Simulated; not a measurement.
# CHF3Si2: results and run times by method

CHF3Si2 (SMILES F[Si](F)(F)[C]=[SiH+]) has 7 atoms, and is taken here with a charge of +1 and with spin multiplicity 2. A run at the r²SCAN-D4/def2-SVP level (97 basis functions) took 6.6 s, on 2 threads of an Intel Xeon Platinum 8259CL (Cascade Lake).

Neighbour distances: Si–F 1.56 to 1.57 Å, Si–C 1.73 to 1.91 Å, Si–H 1.45 Å. Single points, run with an electronic-structure code. Settings: unrestricted. Each one ran with 2 threads of an Intel Xeon Platinum 8259CL (Cascade Lake).
- r²SCAN-D4 (def2-SVP, 97 functions; no search from other starts): 6.6 s; energy −916.28459 hartree
- HF (STO-3G, 39 functions): 3.3 s; energy −903.02341 hartree

No cost ratio is given, since the runs differ in settings. ⟨S²⟩ of the unrestricted determinant reaches 1.45, against 0.75 for a pure spin state.

The r²SCAN-D4/def2-SVP run was launched with `dft run input.yaml --threads 2 --pin off --max-ram 4350MiB --events-out events.jsonl --progress --plain --runs-dir runs`.

Each time is the wall time of a single run on a shared host, where other jobs can slow it. The program was a development build of December 2026, and later builds may differ in speed. Unless noted, its times include a search for a lower state from other starts. The results hold for the settings shown, and need not be converged.
